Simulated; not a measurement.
# The cost of calculations on CH2BN

CH2BN (SMILES B[N+]#[C-]) has 5 atoms, and is taken here as neutral and with spin multiplicity 1. A run at the CCSD(T)/def2-TZVPP level (121 basis functions) needed 3.9 s, on 2 threads of an Arm Neoverse V1. Every run below took under ten seconds.

Neighbour distances: C–N 1.18 Å, B–N 1.42 Å, B–H 1.19 Å. Single points, computed with an electronic-structure code. Each run used 2 threads of an Arm Neoverse V1.
- PBE0 (def2-TZVPD, 129 functions; also forces): 1.1 s; energy −118.75484 hartree, HOMO–LUMO gap 6.59 eV, dipole 2.27 D
- CCSD(T) (def2-TZVPP, 121 functions; 3 frozen orbitals): 3.9 s; energy −118.65157 hartree, correlation energy −0.45765 hartree

No cost ratio is given, since the runs differ in settings.

Another geometry was used too. Neighbour distances: C–N 1.17 Å, B–N 1.40 Å, B–H 1.17 Å. Single point, computed with an electronic-structure code. Settings: def2-SVP (52 functions); no search from other starts. r²SCAN-D4 took 0.60 s on 2 threads of an Arm Neoverse V1. Result: energy −118.69384 hartree.

The CCSD(T)/def2-TZVPP run was launched with `dft run input.yaml --threads 2 --pin off --max-ram 4350MiB --events-out events.jsonl --progress --plain --runs-dir runs`.

Times are wall-clock times, each measured once on a shared host, where other jobs can slow it. The program was a development build of December 2026, and later builds may differ in speed. Unless noted, its times include a search for a lower state from other starts. Results belong to these settings; their convergence is not shown here.
